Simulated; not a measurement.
# The cost of calculations on C7H4ClN

C7H4ClN (SMILES C#Cc1ncccc1Cl) has 13 atoms, and is taken here as neutral and with spin multiplicity 1. A run at the r²SCAN-D4/def2-SVP level (150 basis functions) finished in 2.7 s, on 2 threads of an Intel Xeon Platinum 8375C (Ice Lake). Every run below took under ten seconds.

Neighbour distances: C–Cl 1.73 Å, C–N 1.32 to 1.33 Å, C–C 1.20 to 1.42 Å, C–H 1.05 to 1.08 Å. Single points, run with an electronic-structure code. Each run used 2 threads of an Intel Xeon Platinum 8375C (Ice Lake).

| Method | Basis | Energy (hartree) | HOMO–LUMO gap (eV) | Wall time | Notes |
| --- | --- | --- | --- | --- | --- |
| r²SCAN-D4 | def2-SVP (150 functions) | −783.42689 | 4.10 | 2.7 s | no search from other starts |
| HF | STO-3G (53 functions) | −772.35881 | – | 0.52 s |  |

No cost ratio is given, since the runs differ in settings.

The r²SCAN-D4/def2-SVP run was launched with `dft run input.yaml --threads 2 --pin off --max-ram 5220MiB --events-out events.jsonl --progress --plain --runs-dir runs`.

Times are wall-clock times, each measured once on a host shared with other jobs, which makes it rough. The times of the program are those of a development build of December 2026. Unless noted, its times include a search for a lower state from other starts. The results hold for the settings shown, and need not be converged.
